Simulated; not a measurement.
# The cost of calculations on C2B

C2B has 3 atoms, and is taken here as neutral and with spin multiplicity 2. A run at the PBE0-D4/def2-TZVP level (93 basis functions) needed 0.60 s, on 4 threads of an Arm Neoverse V1, building on an earlier run. Every run below took under ten seconds.

Neighbour distances: C–C 1.38 Å, B–C 1.42 Å. Single points, run with an electronic-structure code. Settings: def2-TZVP (93 functions); unrestricted; no search from other starts; started from an earlier run. Hardware for each run: 4 threads of an Arm Neoverse V1.

| Method | Energy (hartree) | Dipole (D) | Wall time | Notes |
| --- | --- | --- | --- | --- |
| PBE-D4 | −100.68449 | 0.11 | 2.4 s | also forces |
| r²SCAN-D4 | −100.74642 | – | 1.2 s |  |
| HF | −100.18479 | – | 0.35 s |  |
| PBE0-D4 | −100.67238 | – | 0.60 s |  |
| r²SCAN0-D4 | −100.72905 | – | 1.3 s |  |

No ratio to PBE-D4 is drawn for r²SCAN-D4, PBE0-D4 or r²SCAN0-D4, since the runs differ in settings. ⟨S²⟩ of the unrestricted determinant reaches 1.63, against 0.75 for a pure spin state.

The PBE0-D4 run was launched with `dft run in.yaml --threads 4 --pin off --events-out ev --progress --plain --max-ram 3916MiB`.

Times are wall-clock times, each measured once on a host shared with other jobs, which makes it rough. The times of the program are those of a development build of December 2026. Results belong to these settings; their convergence is not shown here.
